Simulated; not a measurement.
# Timings for CdSn: PBEsol and r²SCAN

The system is a crystal of composition CdSn. A relaxation of cell and atoms at the r²SCAN level (4 atoms, 8×8×4 k mesh) took 2.0 min, on 1 thread of an Arm Neoverse V1. Every run below took under five minutes.

Starting cell: 4 atoms, space group P4/nmm, edges of 2.746, 2.746 and 8.588 Å, angles of 90°, 16.19 Å³ per atom. Relaxation of cell and atoms, computed with an electronic-structure code. Settings: plane waves to 500 eV with PAW; an 8×8×4 k mesh; no spin polarisation. r²SCAN took 2.0 min on 1 thread of an Arm Neoverse V1. Result: relaxed volume 24.68 Å³/atom, no gap.

Starting cell: 4 atoms, space group P4/nmm, edges of 2.721, 2.721 and 8.483 Å, angles of 90°, 15.70 Å³ per atom. Relaxation of cell and atoms, run with an electronic-structure code. Settings: plane waves to 420 eV with PAW; an 8×8×4 k mesh; no spin polarisation. PBEsol took 79 s on 1 thread of an Arm Neoverse V1. Result: relaxed volume 23.77 Å³/atom, no gap.

The r²SCAN run was launched with `dft run input.yaml --threads 1 --pin off --max-ram 2560MiB --backend cpu --events-out ev --progress --plain --runs-dir out`.

Times are wall-clock times, each measured once on a shared host, where other jobs can slow it. The program was a development build of December 2026, and later builds may differ in speed. Results belong to these settings; their convergence is not shown here.
